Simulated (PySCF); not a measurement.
# How long does HSE06 take for C4H10OSi?

C4H10OSi (SMILES C=CCC[SiH2]O) has 16 atoms, and is taken here as neutral and with spin multiplicity 1. A TDDFT calculation at the HSE06/def2-SVPD level (207 basis functions) finished in 30 s in PySCF, on 1 thread of an Arm Neoverse V2.

Neighbour distances include: Si–O 1.63 Å, Si–C 1.90 Å, C–C 1.32 to 1.53 Å, Si–H 1.46 to 1.47 Å. TDDFT calculations with polarisability, run with PySCF 2.14.0 (with in-house routines). Settings: def2-SVPD (207 functions); density fitting. Each one ran with 1 thread of an Arm Neoverse V2.
- HSE06 (1 singlet): 30 s; lowest singlet excitation 6.58 eV, HOMO–LUMO gap 6.83 eV
- PBE0 (1 singlet and 2 triplets; Tamm–Dancoff): 15 s; lowest singlet excitation 6.69 eV, HOMO–LUMO gap 7.58 eV

No ratio is drawn from the two times, since the runs differ in settings.

Each time is the wall time of a single run on a shared host, where other jobs can slow it. Results belong to these settings; their convergence is not shown here.
